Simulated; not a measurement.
# How long does r²SCAN take for Si5P3?

The system is a crystal of composition Si5P3. A run at the r²SCAN level (8 atoms, 6×6×6 k mesh) took 31 s, on 1 thread of an Intel Xeon at 2.5 GHz (Skylake/Cascade Lake).

Starting cell: 8 atoms, space group P-43m, edges of 5.355 Å, angles of 90°, 19.20 Å³ per atom. Relaxation of cell and atoms, run with an electronic-structure code. Settings: plane waves to 420 eV with PAW; a 6×6×6 k mesh; no spin polarisation. PBE took 59 s on 1 thread of an Intel Xeon at 2.5 GHz (Skylake/Cascade Lake). Result: relaxed volume 19.20 Å³/atom, no gap.

Another cell: 8 atoms, space group P-43m, edges of 5.356 Å, angles of 90°, 19.20 Å³ per atom. Single point with forces and stress, computed with an electronic-structure code. Settings: plane waves to 500 eV with PAW; a 6×6×6 k mesh; no spin polarisation. r²SCAN took 31 s on 1 thread of an Intel Xeon at 2.5 GHz (Skylake/Cascade Lake). Result: no gap, pressure −1.7 GPa, largest force 0.010 eV/Å.

The r²SCAN run was launched with `dft run input.yaml --threads 1 --pin off --max-ram 2560MiB --backend cpu --events-out ev --progress --plain --runs-dir out`.

Each time is the wall time of a single run on a shared host, where other jobs can slow it. The times of the program are those of a development build of December 2026. The results hold for the settings shown, and need not be converged.
